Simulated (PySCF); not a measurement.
# Timings for C6H9NS: B3LYP and PBE0

C6H9NS (SMILES CC1CCC(C#N)S1) has 17 atoms, and is taken here as neutral and with spin multiplicity 1. An NMR calculation at the PBE0/pcSseg-1 level (188 basis functions) needed 21 s in PySCF, on 1 thread of an Intel Xeon 6975P-C (Granite Rapids). Every run below took under a minute.

Neighbour distances: C–S 1.85 Å, C–N 1.14 Å, C–C 1.44 to 1.53 Å, C–H 1.09 Å. NMR calculations with field gradients, run with PySCF 2.14.0 (with in-house routines). Settings: density fitting. Each run used 1 thread of an Intel Xeon 6975P-C (Granite Rapids).

| Method | Basis | Mean C shielding (ppm) | Mean H shielding (ppm) | HOMO–LUMO gap (eV) | Wall time |
| --- | --- | --- | --- | --- | --- |
| B3LYP | 3-21G (94 functions) | 158.0 | 30.87 | 6.57 | 7.6 s |
| PBE0 | pcSseg-1 (188 functions) | 133.4 | 29.51 | 6.73 | 21 s |

No cost ratio is given, since the runs differ in settings.

Times are wall-clock times, each measured once on a host shared with other jobs, which makes it rough. The results hold for the settings shown, and need not be converged.
